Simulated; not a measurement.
# How long does CCSD(T) take for C4H10F2Si?

C4H10F2Si has 17 atoms, and is taken here with a charge of +1 and with spin multiplicity 2. A run at the CCSD(T)/def2-SVP level (152 basis functions) needed 4.0 min, on 4 threads of an Intel Xeon at 2.5 GHz, building on an earlier run. Every run below took under five minutes.

Neighbour distances: Si–F 1.63 Å, Si–C 1.86 Å, C–C 1.53 Å, C–H 1.10 Å. Single points, run with an electronic-structure code. Settings: unrestricted; no search from other starts. Each one ran with 4 threads of an Intel Xeon at 2.5 GHz.
- PBE-D4 (def2-TZVP, 283 functions; started from an earlier run): 11 s; energy −647.03204 hartree
- BHLYP-D4 (def2-TZVP, 283 functions; started from an earlier run): 20 s; energy −647.40453 hartree
- PBE0-D4 (def2-TZVP, 283 functions): 21 s; energy −647.07397 hartree
- CCSD(T) (def2-SVP, 152 functions; 11 frozen orbitals; started from an earlier run): 4.0 min; energy −645.64256 hartree, correlation energy −1.12986 hartree

No ratio to PBE-D4/def2-TZVP is drawn for BHLYP-D4/def2-TZVP, PBE0-D4/def2-TZVP or CCSD(T)/def2-SVP, because of different settings or a start from an earlier run.

The CCSD(T)/def2-SVP run was launched with `dft run in.yaml --threads 4 --pin off --events-out ev --progress --plain --max-ram 4787MiB`.

Each time is the wall time of a single run on a host shared with other jobs, which makes it rough. The times of the program are those of a development build of December 2026. Results belong to these settings; their convergence is not shown here.
